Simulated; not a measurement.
# Timings for Ca2Ga46O72: PBEsol and HSE06

The system is a supercell of composition Ca2Ga46O72. A run at the HSE06 level (120 atoms, 1×1×1 shifted k mesh) took 2.7 min, on one NVIDIA H100 GPU and 4 threads of an AMD EPYC 7R13 (Zen 3). Every run below took under five minutes.

Cell: 120 atoms, edges of 12.277, 9.142 and 11.621 Å, angles of 90°, 103.7° and 90°, 10.56 Å³ per atom. Single point with forces, populations and analysis of states, computed with an electronic-structure code. Settings: plane waves to 420 eV with PAW; a 1×1×1 shifted k mesh; no spin polarisation; symmetry off. HSE06 took 2.7 min on one NVIDIA H100 GPU and 4 threads of an AMD EPYC 7R13 (Zen 3). Result: gap 0.23 eV, largest force 0.338 eV/Å.

At one k point in this cell, the results of HSE06 may be off.

Starting cell: 120 atoms, edges of 12.277, 9.142 and 11.621 Å, angles of 90°, 103.7° and 90°, 10.56 Å³ per atom. Its atoms' positions may differ from those above. Relaxation of the atoms, run with an electronic-structure code. Further output: populations. Settings: plane waves to 420 eV with PAW; a 1×1×1 shifted k mesh; no spin polarisation; symmetry off. PBEsol took 45 s on one NVIDIA H100 GPU and 4 threads of an AMD EPYC 7R13 (Zen 3). Result: gap 0.08 eV.

The HSE06 run was launched with `dft run in.yaml --threads 4 --pin off --max-ram 61750MiB --runs-dir r --events-out ev --progress --plain --backend cuda --devices 0, --max-vram 37GiB`.

Times are wall-clock times, each measured once on a host shared with other jobs, which makes it rough. Other jobs may have used the GPU too. The program was a development build of December 2026, and later builds may differ in speed. Gaps lie between the cell's highest filled and lowest empty level on the k mesh. Results belong to these settings; their convergence is not shown here.
